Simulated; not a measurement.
# Timings for C5H7ClO: r²SCAN, CCSD(T) and more

C5H7ClO (SMILES C=C(C=CCl)OC) has 14 atoms, and is taken here as neutral and with spin multiplicity 1. A run at the CCSD(T)/def2-SVP level (137 basis functions) finished in 73 s, on 2 threads of an Intel Xeon at 2.5 GHz (Skylake/Cascade Lake).

Neighbour distances: C–Cl 1.73 Å, C–O 1.36 to 1.41 Å, C–C 1.34 to 1.46 Å, C–H 1.09 to 1.10 Å. Single points, run with an electronic-structure code. Each one ran with 2 threads of an Intel Xeon at 2.5 GHz (Skylake/Cascade Lake).
- MP2 (def2-TZVPP, 326 functions; 11 frozen orbitals): 42 s; energy −729.07811 hartree, correlation energy −1.23873 hartree
- CCSD(T) (def2-SVP, 137 functions; 11 frozen orbitals): 73 s; energy −728.46104 hartree, correlation energy −1.08641 hartree

No ratio is drawn from the two times, since the runs differ in settings.

Another geometry was used too. Neighbour distances: C–Cl 1.71 Å, C–O 1.36 to 1.40 Å, C–C 1.33 to 1.46 Å, C–H 1.07 to 1.09 Å. Single point, run with an electronic-structure code. Settings: def2-SVP (137 functions); no search from other starts. r²SCAN-D4 took 5.1 s on 2 threads of an Intel Xeon at 2.5 GHz (Skylake/Cascade Lake). Result: energy −729.58146 hartree, HOMO–LUMO gap 3.97 eV.

The CCSD(T)/def2-SVP run was launched with `dft run input.yaml --threads 2 --pin off --max-ram 5220MiB --events-out events.jsonl --progress --plain --runs-dir runs`.

Times are wall-clock times, each measured once on a shared host, where other jobs can slow it. The times of the program are those of a development build of December 2026. Unless noted, its times include a search for a lower state from other starts. The results hold for the settings shown, and need not be converged.
